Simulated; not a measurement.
# What PBE and CCSDT(Q) cost for CH2Si

CH2Si has 4 atoms, and is taken here with a charge of +1 and with spin multiplicity 4, which need not be its ground state. A run at the CCSDT(Q)/cc-pVTZ level (92 basis functions) finished in 13 s, on one NVIDIA H100 GPU and 2 threads of an AMD EPYC 7R13 (Zen 3). Every run below took under a minute.

Neighbour distances: Si–C 1.82 Å, Si–H 1.49 Å. Single points, run with an electronic-structure code.

| Method | Basis | Energy (hartree) | Correlation energy (hartree) | Wall time | Hardware | Notes |
| --- | --- | --- | --- | --- | --- | --- |
| BLYP | cc-pVTZ (92 functions) | −328.24652 | – | 6.0 s | 1 × NVIDIA H100 + 2 threads, AMD EPYC 7R13 (Zen 3) | unrestricted |
| PBE | cc-pVTZ (92 functions) | −328.05414 | – | 10 s | 1 × NVIDIA H100 + 2 threads, AMD EPYC 7R13 (Zen 3) | unrestricted |
| r²SCAN | cc-pVTZ (92 functions) | −328.21881 | – | 11 s | 1 × NVIDIA H100 + 2 threads, AMD EPYC 7R13 (Zen 3) | unrestricted; also forces |
| HF | cc-pVTZ (92 functions) | −327.53223 | – | 0.58 s | 1 thread, AMD EPYC 7R13 (Zen 3) | unrestricted |
| B3LYP | cc-pVTZ (92 functions) | −328.28157 | – | 11 s | 1 × NVIDIA H100 + 2 threads, AMD EPYC 7R13 (Zen 3) | unrestricted |
| PBE0 | cc-pVTZ (92 functions) | −328.09018 | – | 12 s | 1 × NVIDIA H100 + 2 threads, AMD EPYC 7R13 (Zen 3) | unrestricted; also forces |
| ωB97M-V | cc-pVTZ (92 functions) | −328.22033 | – | 10 s | 1 × NVIDIA H100 + 2 threads, AMD EPYC 7R13 (Zen 3) | unrestricted; also forces |
| B2PLYP | cc-pVTZ (92 functions) | −328.10526 | – | 8.0 s | 1 × NVIDIA H100 + 2 threads, AMD EPYC 7R13 (Zen 3) | 6 frozen orbitals; unrestricted |
| RPA@PBE | cc-pVTZ (92 functions) | −327.86881 | −0.36613 | 8.0 s | 1 × NVIDIA H100 + 2 threads, AMD EPYC 7R13 (Zen 3) | 6 frozen orbitals; unrestricted |
| CCSD(T) | cc-pVTZ (92 functions) | −327.73258 | −0.20034 | 7.5 s | 1 × NVIDIA H100 + 2 threads, AMD EPYC 7R13 (Zen 3) | 6 frozen orbitals; unrestricted; also forces |
| CCSD(T) | def2-QZVPP (187 functions) | −327.75181 | −0.21058 | 13 s | 4 threads, Arm Neoverse V1 | 6 frozen orbitals; unrestricted |
| CCSDT(Q) | cc-pVTZ (92 functions) | −327.73426 | −0.20202 | 13 s | 1 × NVIDIA H100 + 2 threads, AMD EPYC 7R13 (Zen 3) | 6 frozen orbitals; unrestricted |
| CCSDTQ | 6-31G (26 functions) | −327.53592 | −0.10009 | 14 s | 1 × NVIDIA H100 + 2 threads, AMD EPYC 7R13 (Zen 3) | 6 frozen orbitals; unrestricted |
| full CI | 6-31G (26 functions) | −327.53589 | – | 6.0 s | 1 × NVIDIA H100 + 2 threads, AMD EPYC 7R13 (Zen 3) | 6 frozen orbitals; restricted open-shell |

No ratio to PBE/cc-pVTZ is drawn for the higher levels, because of different hardware or settings or searches for a lower state. CCSDT(Q)/cc-pVTZ lies 1.68 millihartree below CCSD(T)/cc-pVTZ.

The CCSDT(Q)/cc-pVTZ run was launched with `dft run in.yaml --threads 2 --pin off --events-out ev --progress --plain --max-ram 24576MiB --backend cuda --devices 0, --max-vram 18GiB`.

Each time is the wall time of a single run on a host shared with other jobs, which makes it rough. Other jobs may have used the GPU too. The times of the program are those of a development build of December 2026. Unless noted, its times include a search for a lower state from other starts. The results hold for the settings shown, and need not be converged.
